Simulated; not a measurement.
# CHO2S: results and run times by method

CHO2S (SMILES [O]SC=O) has 5 atoms, and is taken here as neutral and with spin multiplicity 2. A run at the r²SCAN-D4/def2-SVP level (65 basis functions) took 1.4 s, on 1 thread of an Intel Xeon 6975P-C (Granite Rapids). Every run below took under ten seconds.

Neighbour distances: S–O 1.47 Å, C–S 1.81 Å, C–O 1.19 Å, C–H 1.10 Å. Single points, computed with an electronic-structure code. Settings: unrestricted. Each run used 1 thread of an Intel Xeon 6975P-C (Granite Rapids).
- r²SCAN-D4 (def2-SVP, 65 functions; no search from other starts): 1.4 s; energy −586.88168 hartree
- HF (STO-3G, 25 functions): 0.18 s; energy −578.74925 hartree

No cost ratio is given, since the runs differ in settings. ⟨S²⟩ of the unrestricted determinant reaches 0.95, against 0.75 for a pure spin state.

The r²SCAN-D4/def2-SVP run was launched with `dft run input.yaml --threads 1 --pin off --max-ram 2610MiB --events-out events.jsonl --progress --plain --runs-dir runs`.

Each time is the wall time of a single run on a host shared with other jobs, which makes it rough. The program was a development build of December 2026, and later builds may differ in speed. Unless noted, its times include a search for a lower state from other starts. The results hold for the settings shown, and need not be converged.
